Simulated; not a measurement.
# Timings for CH3Te: PBE, CCSD(T) and more

CH3Te has 5 atoms, and is taken here as neutral and with spin multiplicity 2. A run at the CCSD(T)/def2-TZVPP level (123 basis functions) took 62 s, on 2 threads of an Arm Neoverse V2. Every run below took under five minutes.

Neighbour distances: C–Te 2.07 Å, Te–H 1.66 to 1.70 Å, C–H 1.11 Å. Single points, computed with an electronic-structure code. Settings: def2-TZVPP (123 functions); unrestricted; core potential. Each one ran with 2 threads of an Arm Neoverse V2.

| Method | Energy (hartree) | Correlation energy (hartree) | Wall time | Notes |
| --- | --- | --- | --- | --- |
| PBE-D4 | −307.70503 | – | 1.6 s |  |
| r²SCAN-D4 | −307.84589 | – | 4.1 s |  |
| B3LYP-D4 | −307.86123 | – | 3.4 s |  |
| PBE0-D4 | −307.72302 | – | 2.5 s |  |
| ωB97M-V | −307.69720 | – | 8.5 s |  |
| CCSD(T) | −307.09089 | −0.64321 | 62 s | 5 frozen orbitals |

No ratio to PBE-D4 is drawn for the higher levels, because of different settings or searches for a lower state.

The CCSD(T) run was launched with `dft run in.yaml --threads 2 --pin off --events-out ev --progress --plain --max-ram 4352MiB`.

Times are wall-clock times, each measured once on a shared host, where other jobs can slow it. The program was a development build of December 2026, and later builds may differ in speed. Unless noted, its times include a search for a lower state from other starts. Results belong to these settings; their convergence is not shown here.
